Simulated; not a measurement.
The cost of calculations on Al2NH4O

Al2NH4O has 8 atoms, and is taken here with a charge of −1 and with spin multiplicity 1. A run at the CCSD(T)/def2-SVPD level (123 basis functions) took 5.1 s, on 2 threads of an Intel Xeon 6975P-C (Granite Rapids). Every run below took under ten seconds.

Neighbour distances include: Al–Al 2.68 Å, Al–O 1.65 Å, Al–N 1.79 to 1.85 Å, Al–H 1.61 to 1.79 Å. Single points, computed with an electronic-structure code. Each one ran with 2 threads of an Intel Xeon 6975P-C (Granite Rapids).

Method   Basis                        Energy (hartree)  Correlation energy (hartree)  Wall time  Notes
MP2      def2-TZVPPD (241 functions)  −616.30212        −0.65461                      3.3 s      12 frozen orbitals
CCSD(T)  def2-SVPD (123 functions)    −615.92327        −0.59610                      5.1 s      12 frozen orbitals

No cost ratio is given, since the runs differ in settings.

The CCSD(T)/def2-SVPD run was launched with:
    dft run input.yaml --threads 2 --pin off --max-ram 4350MiB --events-out events.jsonl --progress --plain --runs-dir runs

Each time is the wall time of a single run on a host shared with other jobs, which makes it rough. The times of the program are those of a development build of December 2026. Unless noted, its times include a search for a lower state from other starts. Results belong to these settings; their convergence is not shown here.
